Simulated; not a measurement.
# La3Ni2B2N3: results and run times by method

The system is a crystal of composition La3Ni2B2N3. A relaxation of cell and atoms at the r²SCAN level (10 atoms, 8×8×8 k mesh) took 5.4 min, on 4 threads of an Intel Xeon at 2.5 GHz (Skylake/Cascade Lake). Every run below took under ten minutes.

Starting cell: 10 atoms, space group I4/mmm, edges of 10.614 Å, angles of 159.8°, 159.8° and 28.8°, 14.30 Å³ per atom. Relaxations of cell and atoms, computed with an electronic-structure code. Settings: an 8×8×8 k mesh; no spin polarisation. Each run used 4 threads of an Intel Xeon at 2.5 GHz (Skylake/Cascade Lake).

| Method | Basis | Relaxed volume (Å³/atom) | Gap (eV) | Wall time |
| --- | --- | --- | --- | --- |
| LDA | PAW, 420 eV | 13.40 | none | 2.8 min |
| PBEsol | PAW, 420 eV | 13.69 | none | 2.5 min |
| r²SCAN | PAW, 500 eV | 14.06 | none | 5.4 min |

No ratio to LDA is drawn for r²SCAN, since the runs differ in settings.

The r²SCAN run was launched with `dft run input.yaml --threads 4 --pin off --max-ram 10240MiB --backend cpu --events-out ev --progress --plain --runs-dir out`.

Each time is the wall time of a single run on a shared host, where other jobs can slow it. The program was a development build of December 2026, and later builds may differ in speed. Results belong to these settings; their convergence is not shown here.
